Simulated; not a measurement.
# Timings for TiNi16Si14: LDA, r²SCAN and more

The system is a supercell of composition TiNi16Si14. A run at the r²SCAN level (31 atoms, 3×2×3 k mesh) finished in 34 s, on 8 threads of an AMD EPYC 9R14 (Zen 4). Every run below took under a minute.

Cell: 31 atoms, edges of 8.324 Å, angles of 103.8°, 131.8° and 95.5°, 12.61 Å³ per atom. Single points with forces, computed with an electronic-structure code. Settings: a 3×2×3 k mesh; no spin polarisation. Hardware for each run: 8 threads of an AMD EPYC 9R14 (Zen 4).
- LDA (plane waves to 420 eV with PAW (an earlier set)): 11 s; no gap, largest force 0.270 eV/Å
- PBEsol (plane waves to 420 eV with PAW (an earlier set)): 11 s; no gap, largest force 0.110 eV/Å
- r²SCAN (plane waves to 500 eV with PAW (an earlier set)): 34 s; no gap, largest force 0.226 eV/Å

No ratio to LDA is drawn for r²SCAN, since the runs differ in settings.

The r²SCAN run was launched with `dft run input.yaml --threads 8 --pin off --max-ram 18841MiB --backend cpu --events-out ev --progress --plain --runs-dir out`.

Each time is the wall time of a single run on a host shared with other jobs, which makes it rough. The program was a development build of December 2026, and later builds may differ in speed. The results hold for the settings shown, and need not be converged.
